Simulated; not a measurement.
# What PBEsol and HSE06 cost for In30SnO48

The system is a supercell of composition In30SnO48 with a charge of −1 per cell. A run at the HSE06 level (79 atoms, 1×1×1 shifted k mesh) needed 4.2 min, on one NVIDIA H100 GPU and 4 threads of an AMD EPYC 7R13 (Zen 3). Every run below took under five minutes.

Cell: 79 atoms, edges of 10.161 Å, angles of 90°, 13.28 Å³ per atom. Single point with forces, populations and analysis of states, run with an electronic-structure code. Settings: plane waves to 420 eV with PAW; a 1×1×1 shifted k mesh; spin-polarised; symmetry off. HSE06 took 4.2 min on one NVIDIA H100 GPU and 4 threads of an AMD EPYC 7R13 (Zen 3). Result: gap 0.45 eV, largest force 1.287 eV/Å, net moment 1.00 μB.

The forces show that the atoms are well away from equilibrium.

Starting cell: 79 atoms, edges of 10.161 Å, angles of 90°, 13.28 Å³ per atom. Its atoms' positions may differ from those above. Relaxation of the atoms, computed with an electronic-structure code. Further output: populations. Settings: plane waves to 420 eV with PAW; a 1×1×1 shifted k mesh; spin-polarised; symmetry off. PBEsol took 40 s on one NVIDIA H100 GPU and 4 threads of an AMD EPYC 7R13 (Zen 3). Result: gap 0.02 eV, net moment 1.00 μB.

The HSE06 run was launched with `dft run in.yaml --threads 4 --pin off --max-ram 42750MiB --runs-dir r --events-out ev --progress --plain --backend cuda --devices 0, --max-vram 37GiB`.

Times are wall-clock times, each measured once on a shared host, where other jobs can slow it. Other jobs may have used the GPU too. The program was a development build of December 2026, and later builds may differ in speed. With spin, its times can include a search for a lower state. Gaps lie between the cell's highest filled and lowest empty level on the k mesh. The results hold for the settings shown, and need not be converged.
